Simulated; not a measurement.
# How long does CCSD(T) take for C3H12InN?

C3H12InN (SMILES C[NH2+][InH-]([CH3])[CH3]) has 17 atoms, and is taken here as neutral and with spin multiplicity 1. A run at the CCSD(T)/def2-SVP level (142 basis functions) finished in 26 s, on 8 threads of an Intel Xeon at 2.5 GHz. Every run below took under a minute.

Neighbour distances include: In–N 2.40 Å, In–C 2.18 Å, C–N 1.46 Å, In–H 1.75 Å. Single points, computed with an electronic-structure code. Settings: core potential. Each run used 8 threads of an Intel Xeon at 2.5 GHz.

| Method | Basis | Energy (hartree) | Correlation energy (hartree) | HOMO–LUMO gap (eV) | Dipole (D) | Wall time | Notes |
| --- | --- | --- | --- | --- | --- | --- | --- |
| LDA | def2-TZVPP (342 functions) | −364.53203 | – | 4.68 | – | 6.5 s |  |
| revPBE-D4 | def2-TZVPP (342 functions) | −366.51207 | – | 4.68 | – | 7.0 s |  |
| B97M-V | def2-TZVPP (342 functions) | −366.48465 | – | 5.06 | – | 15 s |  |
| r²SCAN-D4 | def2-TZVPP (342 functions) | −366.45077 | – | 5.47 | 4.37 | 10 s | also forces |
| BHLYP-D4 | def2-TZVPP (342 functions) | −366.30615 | – | 8.19 | – | 9.0 s |  |
| HSE06-D4 | def2-TZVPP (342 functions) | −366.26424 | – | 5.83 | – | 10 s |  |
| PBE0-D4 | def2-TZVPP (342 functions) | −366.27784 | – | 6.58 | – | 7.5 s |  |
| PBE-QIDH | def2-TZVPP (342 functions) | −366.04566 | – | – | – | 19 s | 8 frozen orbitals |
| MP2 | def2-TZVPP (342 functions) | −365.38135 | −1.07935 | – | – | 14 s | 8 frozen orbitals |
| RPA@PBE | def2-TZVPP (342 functions) | −365.99566 | −1.75366 | – | – | 19 s | 8 frozen orbitals |
| CCSD(T) | def2-SVP (142 functions) | −364.92134 | −0.82403 | – | – | 26 s | 8 frozen orbitals |

At the same numerical settings on the same kind of machine, PBE-QIDH/def2-TZVPP took about 1.2 times as long as B97M-V/def2-TZVPP, MP2/def2-TZVPP about 0.90 times and RPA@PBE/def2-TZVPP about 1.2 times. A ratio under one can come from fewer iterations or a quieter host. No ratio to B97M-V/def2-TZVPP is drawn for CCSD(T)/def2-SVP, since the runs differ in settings.

The CCSD(T)/def2-SVP run was launched with `dft run in.yaml --threads 8 --pin off --events-out ev --progress --plain --max-ram 20889MiB`.

Times are wall-clock times, each measured once on a host shared with other jobs, which makes it rough. The times of the program are those of a development build of December 2026. Unless noted, its times include a search for a lower state from other starts. Results belong to these settings; their convergence is not shown here.
